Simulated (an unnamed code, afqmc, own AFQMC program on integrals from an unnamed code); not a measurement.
# The cost of calculations on NaO

NaO has 2 atoms, and is taken here with a charge of +1 and with spin multiplicity 3, which need not be its ground state. A run at the CCSD(T)/def2-QZVPP level (115 basis functions) finished in 12 s in the unnamed code, on 4 threads of an Arm Neoverse V1.

Neighbour distances: Na–O 2.52 Å. The geometry need not be a minimum. Single points, run with the unnamed code.

| Method | Basis | Energy (hartree) | Correlation energy (hartree) | Wall time | Hardware | Notes |
| --- | --- | --- | --- | --- | --- | --- |
| PBE | cc-pVDZ (32 functions) | −236.96289 | – | 2.0 s | 1 thread, Arm Neoverse V1 | unrestricted |
| r²SCAN | cc-pVDZ (32 functions) | −237.10308 | – | 4.3 s | 1 thread, Arm Neoverse V1 | unrestricted |
| HF | cc-pVDZ (32 functions) | −236.47527 | – | 0.78 s | 1 thread, Arm Neoverse V1 | unrestricted |
| B3LYP | cc-pVDZ (32 functions) | −237.17748 | – | 1.5 s | 1 thread, Arm Neoverse V1 | unrestricted |
| PBE0 | cc-pVDZ (32 functions) | −236.99001 | – | 1.9 s | 1 thread, Arm Neoverse V1 | unrestricted |
| ωB97M-V | cc-pVDZ (32 functions) | −237.13560 | – | 7.0 s | 1 thread, Arm Neoverse V1 | unrestricted |
| B2PLYP | cc-pVDZ (32 functions) | −236.99699 | – | 2.2 s | 1 thread, Arm Neoverse V1 | 6 frozen orbitals; unrestricted |
| RPA@PBE | cc-pVDZ (32 functions) | −236.66396 | −0.19465 | 3.9 s | 1 thread, Arm Neoverse V1 | 6 frozen orbitals; unrestricted |
| MRCISD+Q(4,4) | cc-pVDZ (32 functions) | −236.59605 | – | 0.72 s | 1 thread, Intel Xeon at 2.6 GHz | frozen core; restricted open-shell |
| CCSD(T) | cc-pVDZ (32 functions) | −236.59545 | −0.12018 | 0.84 s | 1 thread, Arm Neoverse V1 | 6 frozen orbitals; unrestricted |
| CCSD(T) | def2-QZVPP (115 functions) | −236.68090 | −0.17548 | 12 s | 4 threads, Arm Neoverse V1 | 6 frozen orbitals; unrestricted |
| CCSDT(Q) | cc-pVDZ (32 functions) | −236.59568 | −0.12041 | 3.5 s | 1 thread, Arm Neoverse V1 | 6 frozen orbitals; unrestricted |
| full CI | cc-pVDZ (32 functions) | −236.59562 | – | 13 s | 1 thread, Arm Neoverse V1 | 6 frozen orbitals; restricted open-shell |

No ratio to PBE/cc-pVDZ is drawn for the higher levels, because of different hardware or settings or searches for a lower state. CCSDT(Q)/cc-pVDZ lies 0.23 millihartree below CCSD(T)/cc-pVDZ.

Neighbour distances: Na–O 2.52 Å. Single point, run with afqmc (an in-house AFQMC program). Settings: cc-pVDZ (32 functions); unrestricted; 6 correlated electrons; integrals made beforehand. AFQMC/HF (phaseless, with the HF trial state; statistical error 0.82 millihartree) on 1 thread of an Arm Neoverse V1. Result: energy −236.59136 hartree.

Another geometry was used too. Neighbour distances: Na–O 2.82 Å. The geometry need not be a minimum. Single points, run with the unnamed code. Each run used 1 thread of an Intel Xeon at 2.6 GHz.

| Method | Basis | Energy (hartree) | Correlation energy (hartree) | Wall time | Notes |
| --- | --- | --- | --- | --- | --- |
| PBE | cc-pVDZ (32 functions) | −236.96211 | – | 1.8 s | unrestricted |
| MP2 | 6-31G (22 functions) | −236.49936 | −0.05273 | 0.36 s | 6 frozen orbitals; restricted open-shell; also forces |

No cost ratio is given, since the runs differ in settings.

The CCSD(T)/def2-QZVPP run was launched with `dft run in.yaml --threads 4 --pin off --events-out ev --progress --plain --max-ram 9574MiB`.

Times are wall-clock times, each measured once on a shared host, where other jobs can slow it. The times of the unnamed code are those of a development build of December 2026. Unless noted, its times include a search for a lower state from other starts. The results hold for the settings shown, and need not be converged.
